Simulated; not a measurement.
C2H5NSi at 6 levels of theory: results, times and hardware

C2H5NSi (SMILES N=[Si]1CC1) has 9 atoms, and is taken here as neutral and with spin multiplicity 1. A run at the CCSD(T)/def2-TZVPP level (205 basis functions) finished in 51 s, on 2 threads of an Arm Neoverse V2. Every run below took under a minute.

Neighbour distances include: Si–N 1.59 Å, Si–C 1.80 to 1.82 Å, C–C 1.61 Å, N–H 1.01 Å. Single points, run with an electronic-structure code. Settings: def2-TZVPP (205 functions). Each one ran with 2 threads of an Arm Neoverse V2.

Method     Energy (hartree)  Correlation energy (hartree)  HOMO–LUMO gap (eV)  Wall time  Notes
PBE-D4     −423.14019        –                             –                   2.4 s
r²SCAN-D4  −423.34907        –                             –                   3.7 s
B3LYP-D4   −423.48580        –                             –                   2.4 s
PBE0-D4    −423.17356        –                             6.20                2.7 s
ωB97M-V    −423.37196        –                             –                   8.0 s
CCSD(T)    −422.72210        −0.72202                      –                   51 s       8 frozen orbitals

On like hardware and at like settings, r²SCAN-D4 took about 1.5 times as long as PBE-D4, ωB97M-V about 3.4 times and CCSD(T) about 22 times.

The CCSD(T) run was launched with:
    dft run in.yaml --threads 2 --pin off --events-out ev --progress --plain --max-ram 4352MiB

Each time is the wall time of a single run on a host shared with other jobs, which makes it rough. The program was a development build of December 2026, and later builds may differ in speed. Unless noted, its times include a search for a lower state from other starts. Results belong to these settings; their convergence is not shown here.
